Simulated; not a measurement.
The cost of calculations on GeP

GeP has 2 atoms, and is taken here with a charge of +1 and with spin multiplicity 5, which need not be its ground state. A run at the CCSDT(Q)/cc-pVTZ level (77 basis functions) took 52 s, on 1 thread of an Arm Neoverse V1. Every run below took under a minute.

Neighbour distances: Ge–P 2.30 Å. Single points, run with an electronic-structure code. Hardware for each run: 1 thread of an Arm Neoverse V1.

Method    Basis                       Energy (hartree)  Correlation energy (hartree)  Wall time  Notes
PBE       cc-pVTZ (77 functions)      −2417.49387       –                             2.8 s      unrestricted
r²SCAN    cc-pVTZ (77 functions)      −2417.92403       –                             11 s       unrestricted
HF        cc-pVTZ (77 functions)      −2415.80478       –                             1.5 s      unrestricted
B3LYP     cc-pVTZ (77 functions)      −2418.02594       –                             4.4 s      unrestricted
PBE0      cc-pVTZ (77 functions)      −2417.57486       –                             3.4 s      unrestricted
ωB97M-V   cc-pVTZ (77 functions)      −2417.83249       –                             15 s       unrestricted
B2PLYP    cc-pVTZ (77 functions)      −2417.43357       –                             4.7 s      19 frozen orbitals; unrestricted
MP2       aug-cc-pVDZ (63 functions)  −2415.83846       −0.11214                      2.4 s      19 frozen orbitals; unrestricted
RPA@PBE   cc-pVTZ (77 functions)      −2416.07466       −0.29809                      4.2 s      19 frozen orbitals; unrestricted
CCSD(T)   cc-pVTZ (77 functions)      −2415.97964       −0.17486                      3.9 s      19 frozen orbitals; unrestricted
CCSDT     def2-mTZVP (58 functions)   −2415.89409       −0.14872                      14 s       19 frozen orbitals; restricted open-shell
CCSDT(Q)  cc-pVTZ (77 functions)      −2415.98153       −0.17675                      52 s       19 frozen orbitals; unrestricted

No ratio to PBE/cc-pVTZ is drawn for the higher levels, because of different settings or searches for a lower state. CCSDT(Q)/cc-pVTZ lies 1.89 millihartree below CCSD(T)/cc-pVTZ.

The CCSDT(Q)/cc-pVTZ run was launched with:
    dft run in.yaml --threads 1 --pin off --events-out ev --progress --plain --max-ram 2393MiB

Times are wall-clock times, each measured once on a shared host, where other jobs can slow it. The program was a development build of December 2026, and later builds may differ in speed. Unless noted, its times include a search for a lower state from other starts. Results belong to these settings; their convergence is not shown here.
